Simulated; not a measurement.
# What PBE and RPA@PBE cost for Si3S4

Si3S4 has 7 atoms, and is taken here with a charge of −1 and with spin multiplicity 2. A run at the RPA@PBE/def2-TZVPD level (313 basis functions) needed 9.5 s, on 4 threads of an Intel Xeon 6975P-C (Granite Rapids), building on an earlier run. Every run below took under a minute.

Neighbour distances: Si–S 2.01 to 2.36 Å, Si–Si 2.58 Å. Single points, run with an electronic-structure code. Settings: def2-TZVPD (313 functions); unrestricted; no search from other starts; started from an earlier run. Hardware for each run: 4 threads of an Intel Xeon 6975P-C (Granite Rapids).

| Method | Energy (hartree) | Correlation energy (hartree) | Wall time | Notes |
| --- | --- | --- | --- | --- |
| LDA | −2452.72149 | – | 3.1 s |  |
| PBE-D4 | −2460.51941 | – | 5.5 s | also forces |
| r²SCAN-D4 | −2461.42541 | – | 11 s |  |
| HF | −2457.21954 | – | 11 s |  |
| B3LYP-D4 | −2461.73612 | – | 11 s |  |
| PBE0-D4 | −2460.70794 | – | 11 s |  |
| MP2 | −2458.22177 | −1.00223 | 12 s | 35 frozen orbitals |
| RPA@PBE | −2458.78631 | −1.67606 | 9.5 s | 35 frozen orbitals |

No ratio to PBE-D4 is drawn for the higher levels, since the runs differ in settings.

The RPA@PBE run was launched with `dft run in.yaml --threads 4 --pin off --events-out ev --progress --plain --max-ram 4787MiB`.

Each time is the wall time of a single run on a shared host, where other jobs can slow it. The times of the program are those of a development build of December 2026. The results hold for the settings shown, and need not be converged.
